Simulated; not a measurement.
The cost of calculations on CH7Al2B

CH7Al2B (SMILES [BH2][AlH][AlH][CH3]) has 11 atoms, and is taken here as neutral and with spin multiplicity 1. A run at the CCSD(T)/def2-TZVPP level (244 basis functions) needed 8.4 min, on 2 threads of an Arm Neoverse V1. Every run below took under ten minutes.

Neighbour distances include: Al–Al 2.60 Å, Al–C 1.96 Å, Al–B 2.10 Å, Al–H 1.60 Å. Single points, run with an electronic-structure code. Hardware for each run: 2 threads of an Arm Neoverse V1.

Method     Basis                       Energy (hartree)  Correlation energy (hartree)  HOMO–LUMO gap (eV)  Dipole (D)  Wall time  Notes
LDA        def2-TZVPP (244 functions)  −549.16311        –                             2.13                –           1.9 s
BLYP-D4    def2-TZVPP (244 functions)  −551.96578        –                             2.30                –           3.1 s
B97M-V     def2-TZVPP (244 functions)  −551.89254        –                             2.59                –           16 s
r²SCAN-D4  def2-TZVPP (244 functions)  −551.88776        –                             2.72                0.89        7.0 s      also forces
BHLYP-D4   def2-TZVPP (244 functions)  −551.96496        –                             5.91                –           4.4 s
HSE06-D4   def2-TZVPP (244 functions)  −551.65700        –                             3.33                –           4.8 s
PBE0-D4    def2-TZVPP (244 functions)  −551.67462        –                             4.09                –           4.3 s
B2PLYP     def2-TZVPP (244 functions)  −551.68306        –                             –                   –           8.5 s      12 frozen orbitals
MP2        def2-QZVPP (464 functions)  −550.91717        −0.45997                      –                   –           31 s       12 frozen orbitals
RPA@PBE    def2-TZVPP (244 functions)  −551.23864        −0.84885                      –                   –           8.5 s      12 frozen orbitals
CCSD(T)    def2-TZVPP (244 functions)  −550.95093        −0.51085                      –                   –           8.4 min    12 frozen orbitals

At the same numerical settings on the same kind of machine, B2PLYP/def2-TZVPP took about 4.5 times as long as LDA/def2-TZVPP, RPA@PBE/def2-TZVPP about 4.5 times and CCSD(T)/def2-TZVPP about 260 times. No ratio to LDA/def2-TZVPP is drawn for r²SCAN-D4/def2-TZVPP or MP2/def2-QZVPP, since the runs differ in settings.

The CCSD(T)/def2-TZVPP run was launched with:
    dft run in.yaml --threads 2 --pin off --events-out ev --progress --plain --max-ram 4352MiB

Times are wall-clock times, each measured once on a shared host, where other jobs can slow it. The program was a development build of December 2026, and later builds may differ in speed. Unless noted, its times include a search for a lower state from other starts. Results belong to these settings; their convergence is not shown here.
